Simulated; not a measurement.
Timings for SbH4: PBE, CCSDT(Q) and more

SbH4 has 5 atoms, and is taken here as neutral and with spin multiplicity 2. A run at the CCSDT(Q)/def2-SVPD level (64 basis functions) finished in 78 s, on 1 thread of an Arm Neoverse V1. Every run below took under five minutes.

Neighbour distances: Sb–H 1.87 Å. Single points, run with an electronic-structure code. Settings: def2-SVPD (64 functions); core potential. Each one ran with 1 thread of an Arm Neoverse V1.

Method    Energy (hartree)  Correlation energy (hartree)  Wall time  Notes
PBE       −242.47105        –                             4.5 s      unrestricted
r²SCAN    −242.57224        –                             9.5 s      unrestricted; also forces
HF        −241.39956        –                             2.2 s      unrestricted
B3LYP     −242.56894        –                             2.6 s      unrestricted
r²SCAN0   −242.53649        –                             7.0 s      unrestricted
ωB97M-V   −242.41210        –                             18 s       unrestricted; also forces
PBE-QIDH  −242.18101        –                             6.0 s      9 frozen orbitals; unrestricted
RPA@PBE   −241.67253        −0.29706                      7.0 s      9 frozen orbitals; unrestricted
CCSD(T)   −241.57587        −0.17979                      11 s       9 frozen orbitals; restricted open-shell; also forces
CCSDT(Q)  −241.57759        −0.18151                      78 s       9 frozen orbitals; restricted open-shell

No ratio to PBE is drawn for the higher levels, because of different settings or searches for a lower state. ⟨S²⟩ of the unrestricted determinant reaches 0.92, against 0.75 for a pure spin state. CCSDT(Q) lies 1.72 millihartree below CCSD(T).

The CCSDT(Q) run was launched with:
    dft run in.yaml --threads 1 --pin off --events-out ev --progress --plain --max-ram 2393MiB

Each time is the wall time of a single run on a shared host, where other jobs can slow it. The program was a development build of December 2026, and later builds may differ in speed. Unless noted, its times include a search for a lower state from other starts. The results hold for the settings shown, and need not be converged.
